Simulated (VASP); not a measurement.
# Mn3AlN3: results and run times by method

The system is a crystal of composition Mn3AlN3. A run at the r²SCAN level (14 atoms, 6×6×8 k mesh) needed 64 min in VASP, with 1 MPI rank on an Intel Xeon.

Cell: 14 atoms, space group P6_3/mmc, edges of 6.960, 6.960 and 3.913 Å, angles of 90°, 90° and 120°, 11.73 Å³ per atom. Single points with forces, stress and populations, run with VASP 6.6.1. Settings: a 6×6×8 k mesh; spin-polarised. Each one ran with 1 MPI rank on an Intel Xeon.

| Method | Basis | Gap (eV) | Pressure (GPa) | Largest force (eV/Å) | Net moment (μB) | Wall time |
| --- | --- | --- | --- | --- | --- | --- |
| PBE | PAW (Al, Mn_pv, N), 600 eV | none | 0.2 | 0.061 | 17.86 | 22 min |
| r²SCAN | PAW (Al, Mn_pv, N), 660 eV | none | 5.0 | 0.430 | 20.90 | 64 min |

No ratio is drawn from the two times, since the runs differ in settings. The time of r²SCAN includes a first step with PBE, which took 22 min.

Each step of the r²SCAN run was launched with `mpirun -np 1 vasp_std > vasp.out`.

Each time is the wall time of a single run on a shared host, where other jobs can slow it. The results hold for the settings shown, and need not be converged.
